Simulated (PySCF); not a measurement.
# How long does B3LYP take for C8H9P?

C8H9P (SMILES c1ccc(C2CC2)pc1) has 18 atoms, and is taken here as neutral and with spin multiplicity 1. An NMR calculation at the B3LYP/pcSseg-1 level (205 basis functions) took 36 s in PySCF, on 1 thread of an Intel Xeon Platinum 8488C (Sapphire Rapids). Every run below took under a minute.

Neighbour distances: C–P 1.73 to 1.76 Å, C–C 1.39 to 1.51 Å, C–H 1.09 to 1.10 Å. NMR calculations, run with PySCF 2.14.0 (with in-house routines). Settings: pcSseg-1 (205 functions); density fitting. Each one ran with 1 thread of an Intel Xeon Platinum 8488C (Sapphire Rapids).
- B3LYP: 36 s; mean C shielding 74.5 ppm, mean H shielding 27.21 ppm, HOMO–LUMO gap 4.91 eV
- PBE0 (continuum solvent, cyclohexane): 43 s; mean C shielding 80.2 ppm, mean H shielding 26.93 ppm, HOMO–LUMO gap 5.26 eV

No ratio is drawn from the two times, since the runs differ in settings.

Times are wall-clock times, each measured once on a shared host, where other jobs can slow it. The results hold for the settings shown, and need not be converged.
